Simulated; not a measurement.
# B2Si2H8 at 2 levels of theory: results, times and hardware

B2Si2H8 (SMILES B[SiH+][BH2-][SiH3]) has 12 atoms, and is taken here as neutral and with spin multiplicity 1. A run at the r²SCAN-D4/def2-SVP level (104 basis functions) took 0.92 s, on 2 threads of an Intel Xeon 6975P-C (Granite Rapids). Every run below took under ten seconds.

Neighbour distances: B–Si 1.92 to 2.00 Å, Si–H 1.47 to 1.49 Å, B–H 1.17 to 1.20 Å. Single points, run with an electronic-structure code. Hardware for each run: 2 threads of an Intel Xeon 6975P-C (Granite Rapids).

| Method | Basis | Energy (hartree) | HOMO–LUMO gap (eV) | Wall time | Notes |
| --- | --- | --- | --- | --- | --- |
| r²SCAN-D4 | def2-SVP (104 functions) | −633.07333 | 2.93 | 0.92 s | no search from other starts |
| HF | STO-3G (36 functions) | −624.52503 | – | 0.12 s |  |

No cost ratio is given, since the runs differ in settings.

The r²SCAN-D4/def2-SVP run was launched with `dft run input.yaml --threads 2 --pin off --max-ram 4350MiB --events-out events.jsonl --progress --plain --runs-dir runs`.

Each time is the wall time of a single run on a shared host, where other jobs can slow it. The program was a development build of December 2026, and later builds may differ in speed. Unless noted, its times include a search for a lower state from other starts. Results belong to these settings; their convergence is not shown here.
